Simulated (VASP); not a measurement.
# Os3Hg at 2 levels of theory: results, times and hardware

The system is a crystal of composition Os3Hg. A run at the r²SCAN level (4 atoms, 8×8×8 k mesh) finished in 6.8 min in VASP, with 1 MPI rank on an AMD EPYC (Zen 3).

Starting cell: 4 atoms, space group Pm-3m, edges of 3.990 Å, angles of 90°, 15.88 Å³ per atom. Relaxation of cell and atoms, run with VASP 6.6.1. Settings: plane waves to 600 eV with PAW (Hg, Os); a 12×12×12 k mesh; no spin polarisation. PBE took 1.8 min with 1 MPI rank on an Intel Xeon 6975P-C (Granite Rapids). Result: relaxed volume 15.74 Å³/atom, no gap.

A busy host probably lengthened the run of PBE.

Another cell: 4 atoms, space group Pm-3m, edges of 4.168 Å, angles of 90°, 18.10 Å³ per atom. Single point, computed with VASP 6.6.1. Settings: plane waves to 660 eV with PAW (Hg, Os); an 8×8×8 k mesh; no spin polarisation. r²SCAN took 6.8 min with 1 MPI rank on an AMD EPYC (Zen 3). Result: no gap, pressure −31.8 GPa.

The time of r²SCAN includes a first step with PBE, which took 79 s.

Each step of the r²SCAN run was launched with `mpirun -np 1 vasp_std > vasp.out`.

Each time is the wall time of a single run on a shared host, where other jobs can slow it. Results belong to these settings; their convergence is not shown here.
